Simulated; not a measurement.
# Timings for C3H5FGeN2: HF and r²SCAN

C3H5FGeN2 (SMILES Fc1[nH]cn[c]1[GeH3]) has 12 atoms, and is taken here as neutral and with spin multiplicity 1. A run at the r²SCAN-D4/def2-SVP level (141 basis functions) took 3.0 s, on 2 threads of an Intel Xeon 6975P-C (Granite Rapids). Every run below took under ten seconds.

Neighbour distances include: Ge–C 1.93 Å, C–F 1.33 Å, C–N 1.30 to 1.37 Å, C–C 1.36 Å. Single points, computed with an electronic-structure code. Each run used 2 threads of an Intel Xeon 6975P-C (Granite Rapids).

| Method | Basis | Energy (hartree) | HOMO–LUMO gap (eV) | Wall time | Notes |
| --- | --- | --- | --- | --- | --- |
| r²SCAN-D4 | def2-SVP (141 functions) | −2402.97237 | 5.65 | 3.0 s | no search from other starts |
| HF | STO-3G (53 functions) | −2372.39628 | – | 0.45 s |  |

No cost ratio is given, since the runs differ in settings.

The r²SCAN-D4/def2-SVP run was launched with `dft run input.yaml --threads 2 --pin off --max-ram 5220MiB --events-out events.jsonl --progress --plain --runs-dir runs`.

Times are wall-clock times, each measured once on a shared host, where other jobs can slow it. The times of the program are those of a development build of December 2026. Unless noted, its times include a search for a lower state from other starts. The results hold for the settings shown, and need not be converged.
